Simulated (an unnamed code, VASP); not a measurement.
# What PBE and G₀W₀@LDA cost for YCuS2

The system is a crystal of composition YCuS2. A run at the G₀W₀@LDA level (4 atoms, 4×4×4 k mesh) took 13 min in VASP, with 1 MPI rank on an Intel Xeon Platinum 8488C (Sapphire Rapids).

Cell: 4 atoms, space group R-3m, edges of 6.207 Å, angles of 36.6°, 19.02 Å³ per atom. Single points, run with VASP 6.6.1. Settings: no spin polarisation.

| Method | Basis | k mesh | Gap (eV) | Pressure (GPa) | Largest force (eV/Å) | Wall time | Hardware | Notes |
| --- | --- | --- | --- | --- | --- | --- | --- | --- |
| PBE | PAW (Cu, S, Y_sv), 600 eV | 4×4×4 | 1.20 | 0.6 | 0.051 | 92 s | 1 MPI rank, Intel Xeon | also forces and stress |
| r²SCAN | PAW (Cu, S, Y_sv), 660 eV | 4×4×4 | 1.45 | 0.1 | 0.007 | 6.5 min | 1 MPI rank, Intel Xeon | also forces, stress and fields on a grid |
| G₀W₀@LDA | PAW (Cu_GW, S_GW, Y_sv_GW), 500 eV | 4×4×4 | 2.23 | – | – | 13 min | 1 MPI rank, Intel Xeon Platinum 8488C (Sapphire Rapids) | 60 bands; screening to 60 eV; PRECFOCK = Fast |
| G₀W₀@PBEsol | PAW (Cu_GW, S_GW, Y_sv_GW), 500 eV | 2×2×2 | 2.13 | – | – | 1.7 min | 1 MPI rank, Intel Xeon | 60 bands; screening to 60 eV; PRECFOCK = Fast |

No ratio to PBE is drawn for r²SCAN, G₀W₀@LDA or G₀W₀@PBEsol, since the runs differ in hardware or settings. The 2.23 eV of G₀W₀@LDA is a quasiparticle gap; its starting point has 1.13 eV. The time of r²SCAN includes a first step with PBE, which took 1.9 min. Of the 1.7 min for G₀W₀@PBEsol, the GW step itself took 26 s.

The cell is the same as above. Single points with forces and stress, run with the unnamed code. Settings: a 6×6×6 k mesh; no spin polarisation.

| Method | Basis | Gap (eV) | Pressure (GPa) | Largest force (eV/Å) | Notes |
| --- | --- | --- | --- | --- | --- |
| PBE | PAW, 420 eV | 1.20 | 0.6 | 0.040 |  |
| r²SCAN | PAW, 500 eV | 1.44 | 0.0 | 0.004 |  |
| HF | PAW, 420 eV | 8.93 | 12.4 | 0.827 | also bands on a path and fields on a grid |
| HSE06 | PAW, 420 eV | 2.28 | 0.4 | 0.224 | also bands on a path and fields on a grid |

The gap is 1.08 eV wider with HSE06 than with PBE.

The starting cell is the same as above. Relaxation of cell and atoms, run with the unnamed code. Settings: plane waves to 420 eV with PAW; a 6×6×6 k mesh; no spin polarisation. HSE06 result: relaxed volume 19.24 Å³/atom, gap 2.37 eV.

Starting cell: 4 atoms, space group R-3m, edges of 6.195 Å, angles of 36.8°, 19.13 Å³ per atom. Relaxations of cell and atoms, computed with the unnamed code. Settings: an 8×8×8 k mesh; no spin polarisation. Each one ran with 2 threads of an Arm Neoverse V1.

| Method | Basis | Relaxed volume (Å³/atom) | Gap (eV) | Notes |
| --- | --- | --- | --- | --- |
| PBEsol | PAW, 420 eV | 18.15 | 1.07 |  |
| r²SCAN | PAW, 500 eV | 19.02 | 1.44 | also fields on a grid |

Each step of the G₀W₀@LDA run was launched with `mpirun -np 1 vasp_std > vasp.out`.

Each time is the wall time of a single run on a shared host, where other jobs can slow it. The unnamed code was a development build of December 2026. Gaps are read on the k mesh, which can miss the band edges. The 2×2×2 mesh is coarse, and a denser one would cost more. The results hold for the settings shown, and need not be converged.
